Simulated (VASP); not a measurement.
Timings for SrAlH3: PBEsol, r²SCAN and more

The system is a crystal of composition SrAlH3. A run at the r²SCAN level (5 atoms, 6×6×6 k mesh) needed 99 s in VASP, with 1 MPI rank on an AMD EPYC (Zen 5). Every run below took under five minutes.

Cell: 5 atoms, space group Pm-3m, edges of 4.585 Å, angles of 90°, 19.28 Å³ per atom. Single points with fields on a grid, computed with VASP 6.6.1. Settings: a 6×6×6 k mesh; no spin polarisation. Hardware for each run: 1 MPI rank on an AMD EPYC (Zen 5).

Method  Basis                       Gap (eV)  Pressure (GPa)  Wall time
PBEsol  PAW (Al, H, Sr_sv), 500 eV  none      −1.4            29 s
RPBE    PAW (Al, H, Sr_sv), 500 eV  0.15      1.2             32 s
r²SCAN  PAW (Al, H, Sr_sv), 550 eV  0.26      0.3             99 s

No ratio to PBEsol is drawn for r²SCAN, since the runs differ in settings. The time of r²SCAN includes a first step with PBE, which took 26 s.

Each step of the r²SCAN run was launched with:
    mpirun -np 1 vasp_std > vasp.out

Each time is the wall time of a single run on a shared host, where other jobs can slow it. Gaps are read on the k mesh, which can miss the band edges. Results belong to these settings; their convergence is not shown here.
